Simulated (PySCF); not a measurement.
# Timings for PbI4: TPSS and CAM-B3LYP

PbI4 has 5 atoms, and is taken here as neutral and with spin multiplicity 1. A run at the CAM-B3LYP level (130 basis functions) took 27 s in PySCF, on 4 threads of an Intel Xeon at 2.5 GHz (Skylake/Cascade Lake), building on an earlier run. Every run below took under a minute.

Neighbour distances: Pb–I 2.77 Å. Single points with forces, run with PySCF 2.14.0. Settings: Pb def2-SVP with ECP60, I def2-SVP with ECP28 (130 functions); density fitting; started from an earlier run. Hardware for each run: 4 threads of an Intel Xeon at 2.5 GHz (Skylake/Cascade Lake).

| Method | Energy (hartree) | HOMO–LUMO gap (eV) | Wall time |
| --- | --- | --- | --- |
| TPSS | −1383.32576 | 1.50 | 22 s |
| CAM-B3LYP | −1383.78954 | 5.07 | 27 s |

No cost ratio is given, because of a start from an earlier run.

The CAM-B3LYP run was launched with `OMP_NUM_THREADS=4 python run.py`.

Times are wall-clock times, each measured once on a host shared with other jobs, which makes it rough. Results belong to these settings; their convergence is not shown here.
